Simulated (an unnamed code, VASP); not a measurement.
# TeSe: results and run times by method

The system is a crystal of composition TeSe. A relaxation of cell and atoms at the r²SCAN+rVV10 level (2 atoms, 6×6×6 k mesh) finished in 2.7 min in VASP, with 1 MPI rank on an AMD EPYC 7R13 (Zen 3).

Starting cell: 2 atoms, space group Pm-3m, edges of 3.572 Å, angles of 90°, 22.78 Å³ per atom. Relaxation of cell and atoms, computed with VASP 6.6.1. Settings: plane waves to 550 eV with PAW (Se, Te); a 6×6×6 k mesh; no spin polarisation. r²SCAN+rVV10 took 2.7 min with 1 MPI rank on an AMD EPYC 7R13 (Zen 3). Result: relaxed volume 23.64 Å³/atom, no gap.

The time of r²SCAN+rVV10 includes a first relaxation with PBE, which took 39 s.

Starting cell: 16 atoms, space group P1, edges of 7.110, 7.133 and 7.184 Å, angles of 89.4°, 89.6° and 90.6°, 22.77 Å³ per atom. Relaxation of cell and atoms, computed with the unnamed code. Settings: plane waves to 420 eV with PAW; a 4×4×4 k mesh; no spin polarisation; PBEsol. Result: relaxed volume 28.76 Å³/atom, no gap.

Each step of the r²SCAN+rVV10 run was launched with `mpirun -np 1 vasp_std > vasp.out`.

Times are wall-clock times, each measured once on a shared host, where other jobs can slow it. The results hold for the settings shown, and need not be converged.
